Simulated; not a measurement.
# Timings for LiMgGeNH: PBE0, CCSD(T) and more

LiMgGeNH has 5 atoms, and is taken here as neutral and with spin multiplicity 2. A run at the CCSD(T)/def2-SVP level (78 basis functions) finished in 31 s, on 1 thread of an Arm Neoverse V2.

Neighbour distances include: Mg–Ge 3.07 Å, Ge–N 1.79 Å, Li–Ge 2.70 Å, Li–Mg 3.05 Å. Single points, run with an electronic-structure code. Settings: unrestricted. Each run used 1 thread of an Arm Neoverse V2.
- PBE0 (def2-TZVPD, 152 functions; also forces): 15 s; energy −2339.53352 hartree, dipole 2.60 D
- MP2 (def2-TZVPP, 144 functions; 11 frozen orbitals): 36 s; energy −2338.14807 hartree, correlation energy −0.66127 hartree
- CCSD(T) (def2-SVP, 78 functions; 11 frozen orbitals): 31 s; energy −2337.52536 hartree, correlation energy −0.44807 hartree

No ratio to PBE0/def2-TZVPD is drawn for MP2/def2-TZVPP or CCSD(T)/def2-SVP, since the runs differ in settings. ⟨S²⟩ of the unrestricted determinant reaches 1.15, against 0.75 for a pure spin state.

The CCSD(T)/def2-SVP run was launched with `dft run input.yaml --threads 1 --pin off --max-ram 2610MiB --events-out events.jsonl --progress --plain --runs-dir runs`.

Times are wall-clock times, each measured once on a shared host, where other jobs can slow it. The times of the program are those of a development build of December 2026. Unless noted, its times include a search for a lower state from other starts. The results hold for the settings shown, and need not be converged.
